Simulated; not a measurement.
# How long does B3LYP5 take for C4H10InN?

C4H10InN (SMILES CC#[N+][InH-]([CH3])[CH3]) has 16 atoms, and is taken here as neutral and with spin multiplicity 3, which need not be its ground state. A run at the B3LYP5/def2-TZVPD level (331 basis functions) finished in 62 s, on 4 threads of an Intel Xeon 6975P-C (Granite Rapids). Every run below took under five minutes.

Neighbour distances include: In–N 2.45 Å, In–C 2.17 Å, C–N 1.15 Å, C–C 1.44 Å. Single points, computed with an electronic-structure code. Settings: unrestricted; core potential. Each one ran with 4 threads of an Intel Xeon 6975P-C (Granite Rapids).

| Method | Basis | Energy (hartree) | Dipole (D) | Wall time | Notes |
| --- | --- | --- | --- | --- | --- |
| LDA | def2-TZVP (265 functions) | −400.90916 | – | 21 s |  |
| B3LYP5 | def2-TZVPD (331 functions) | −403.04831 | 6.91 | 62 s | also forces |

No cost ratio is given, since the runs differ in settings.

The B3LYP5/def2-TZVPD run was launched with `dft run in.yaml --threads 4 --pin off --events-out ev --progress --plain --max-ram 11315MiB`.

Each time is the wall time of a single run on a shared host, where other jobs can slow it. The times of the program are those of a development build of December 2026. Unless noted, its times include a search for a lower state from other starts. Results belong to these settings; their convergence is not shown here.
